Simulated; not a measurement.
# What LDA and CCSD(T) cost for C2H5FN2

C2H5FN2 (SMILES CN=C(N)F) has 10 atoms, and is taken here as neutral and with spin multiplicity 1. A run at the CCSD(T)/def2-TZVPP level (225 basis functions) needed 56 s, on 4 threads of an Intel Xeon Platinum 8488C (Sapphire Rapids). Every run below took under a minute.

Neighbour distances: C–F 1.35 Å, C–N 1.25 to 1.44 Å, N–H 1.01 Å, C–H 1.09 to 1.10 Å. Single points, run with an electronic-structure code. Hardware for each run: 4 threads of an Intel Xeon Platinum 8488C (Sapphire Rapids).

| Method | Basis | Energy (hartree) | Correlation energy (hartree) | HOMO–LUMO gap (eV) | Dipole (D) | Wall time | Notes |
| --- | --- | --- | --- | --- | --- | --- | --- |
| LDA | def2-TZVPP (225 functions) | −286.43716 | – | 5.69 | – | 0.75 s |  |
| revPBE-D4 | def2-TZVPP (225 functions) | −288.61818 | – | 5.74 | – | 1.0 s |  |
| B97M-V | def2-TZVPP (225 functions) | −288.63088 | – | 6.36 | – | 3.4 s |  |
| r²SCAN-D4 | def2-TZVPP (225 functions) | −288.53889 | – | 6.32 | 1.79 | 2.0 s | also forces |
| HSE06-D4 | def2-TZVPP (225 functions) | −288.36046 | – | 7.24 | – | 1.7 s |  |
| PBE0-D4 | def2-TZVPP (225 functions) | −288.37482 | – | 8.02 | – | 1.3 s |  |
| ωB97X-V | def2-TZVPP (225 functions) | −288.59243 | – | 12.34 | – | 3.9 s |  |
| B2PLYP | def2-TZVPP (225 functions) | −288.47560 | – | – | – | 3.3 s | 5 frozen orbitals |
| MP2 | def2-QZVPP (435 functions) | −288.17447 | −1.06359 | – | – | 12 s | 5 frozen orbitals |
| RPA@PBE | def2-TZVPP (225 functions) | −288.59057 | −1.54936 | – | – | 2.9 s | 5 frozen orbitals |
| CCSD(T) | def2-TZVPP (225 functions) | −288.14987 | −1.05201 | – | – | 56 s | 5 frozen orbitals |

With matching settings and hardware, B2PLYP/def2-TZVPP took about 3.3 times as long as revPBE-D4/def2-TZVPP, RPA@PBE/def2-TZVPP about 2.9 times and CCSD(T)/def2-TZVPP about 56 times. No ratio to revPBE-D4/def2-TZVPP is drawn for r²SCAN-D4/def2-TZVPP or MP2/def2-QZVPP, since the runs differ in settings.

The CCSD(T)/def2-TZVPP run was launched with `dft run in.yaml --threads 4 --pin off --events-out ev --progress --plain --max-ram 10444MiB`.

Each time is the wall time of a single run on a host shared with other jobs, which makes it rough. The times of the program are those of a development build of December 2026. Unless noted, its times include a search for a lower state from other starts. The results hold for the settings shown, and need not be converged.
